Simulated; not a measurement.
# Timings for KLaGeS4: PBE, HSE06 and more

The system is a crystal of composition KLaGeS4. A run at the HSE06 level (14 atoms, 2×2×2 k mesh) needed 83 s, on one NVIDIA H100 GPU and 2 threads of an AMD EPYC 7R13 (Zen 3). Every run below took under five minutes.

Cell: 14 atoms, space group P2_1, edges of 6.720, 6.783 and 8.722 Å, angles of 90°, 107.2° and 90°, 27.13 Å³ per atom. Single points with forces, stress and bands on a path, run with an electronic-structure code. Settings: no spin polarisation. Each run used one NVIDIA H100 GPU and 2 threads of an AMD EPYC 7R13 (Zen 3).

| Method | Basis | k mesh | Gap (eV) | Pressure (GPa) | Largest force (eV/Å) | Wall time | Notes |
| --- | --- | --- | --- | --- | --- | --- | --- |
| PBE | PAW, 420 eV | 4×4×4 | 2.46 | 1.1 | 0.300 | 38 s | also fields on a grid |
| r²SCAN | PAW, 500 eV | 4×4×4 | 2.84 | 0.0 | 0.003 | 10 s | also fields on a grid |
| HSE06 | PAW, 420 eV | 2×2×2 | 3.46 | 0.0 | 0.152 | 83 s |  |
| PBE0 | PAW, 420 eV | 2×2×2 | 4.18 | −0.1 | 0.162 | 2.0 min | also fields on a grid |

No ratio to PBE is drawn for r²SCAN, HSE06 or PBE0, since the runs differ in settings.

Starting cell: 14 atoms, space group P2_1, edges of 6.771, 6.842 and 8.855 Å, angles of 90°, 106.9° and 90°, 28.04 Å³ per atom. Relaxation of cell and atoms, computed with an electronic-structure code. Further output: fields on a grid. Settings: plane waves to 500 eV with PAW; a 4×4×4 k mesh; no spin polarisation. r²SCAN took 1.8 min on one NVIDIA H100 GPU and 2 threads of an AMD EPYC 7R13 (Zen 3). Result: relaxed volume 27.13 Å³/atom, gap 2.84 eV.

Times are wall-clock times, each measured once on a shared host, where other jobs can slow it. Other jobs may have used the GPU too. The times of the program are those of a development build of December 2026. Gaps are read on the k mesh, which can miss the band edges. Results belong to these settings; their convergence is not shown here.
